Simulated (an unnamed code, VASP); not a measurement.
Timings for MgSiN2: PBE, HSE06 and more

The system is a crystal of composition MgSiN2. A run at the HSE06 level (16 atoms, 4×2×4 k mesh) took 2.2 min in the unnamed code, on one NVIDIA H100 GPU and 2 threads of an AMD EPYC 7R13 (Zen 3).

Cell: 16 atoms, space group Pna2_1, edges of 5.272, 6.453 and 4.985 Å, angles of 90°, 10.60 Å³ per atom. Single points with forces, stress and bands on a path, run with the unnamed code. Settings: no spin polarisation. Hardware for each run: one NVIDIA H100 GPU and 2 threads of an AMD EPYC 7R13 (Zen 3).

Method  Basis        k mesh  Gap (eV)  Pressure (GPa)  Largest force (eV/Å)  Wall time
PBE     PAW, 420 eV  6×4×6   4.16      4.6             0.144                 9.6 s
r²SCAN  PAW, 500 eV  6×4×6   4.76      0.0             0.006                 16 s
HSE06   PAW, 420 eV  4×2×4   5.53      −0.6            0.049                 2.2 min
PBE0    PAW, 420 eV  4×2×4   6.27      −0.7            0.056                 1.9 min

No ratio to PBE is drawn for r²SCAN, HSE06 or PBE0, since the runs differ in settings. A busy host probably lengthened the runs of PBE and r²SCAN.

Starting cell: 16 atoms, space group Pna2_1, edges of 5.271, 6.469 and 4.984 Å, angles of 90°, 10.62 Å³ per atom. Relaxations of cell and atoms, computed with VASP 6.6.1. Settings: plane waves to 600 eV with PAW (Mg, N, Si); a 6×4×6 k mesh; no spin polarisation.

Method  Relaxed volume (Å³/atom)  Gap (eV)  Hardware
PBE     10.83                     4.00      1 × NVIDIA H100 + 1 MPI rank, AMD EPYC 7R13 (Zen 3)
r²SCAN  10.58                     4.80      4 MPI ranks, Intel Xeon Platinum 8375C (Ice Lake)

The cell relaxes to 10.58 Å³ per atom with r²SCAN, against 10.83 with PBE.

The r²SCAN (VASP) run was launched with:
    mpirun -np 4 vasp_std > vasp.out

Each time is the wall time of a single run on a host shared with other jobs, which makes it rough. Other jobs may have used the GPU too. The unnamed code was a development build of December 2026, and later builds may differ in speed. Gaps are read on the k mesh, which can miss the band edges. The results hold for the settings shown, and need not be converged.
